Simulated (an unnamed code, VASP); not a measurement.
What r²SCAN cost for Cu3AsS4

The system is a crystal of composition Cu3AsS4. A relaxation of cell and atoms at the r²SCAN level (16 atoms, 4×4×4 k mesh) took 2.7 min in the unnamed code, on 6 threads of an Intel Xeon 6975P-C (Granite Rapids).

Starting cell: 16 atoms, space group Pmn2_1, edges of 7.430, 6.460 and 6.180 Å, angles of 90°, 18.54 Å³ per atom. Relaxation of cell and atoms, run with the unnamed code. Settings: plane waves to 500 eV with PAW (an earlier set); a 4×4×4 k mesh; no spin polarisation. r²SCAN took 2.7 min on 6 threads of an Intel Xeon 6975P-C (Granite Rapids). Result: relaxed volume 18.09 Å³/atom, gap 0.17 eV.

The starting cell is the same as at the start above. Relaxation of cell and atoms, run with VASP 6.6.1. Settings: plane waves to 600 eV with PAW (As, Cu, S); a 6×6×6 k mesh; no spin polarisation; PBEsol. Result: relaxed volume 17.75 Å³/atom, gap 0.04 eV.

The r²SCAN run was launched with:
    dft run input.yaml --threads 6 --pin off --max-ram 14336MiB --backend cpu --events-out ev --progress --plain --runs-dir out

Times are wall-clock times, each measured once on a host shared with other jobs, which makes it rough. The unnamed code was a development build of December 2026, and later builds may differ in speed. Gaps are read on the k mesh, which can miss the band edges. Results belong to these settings; their convergence is not shown here.
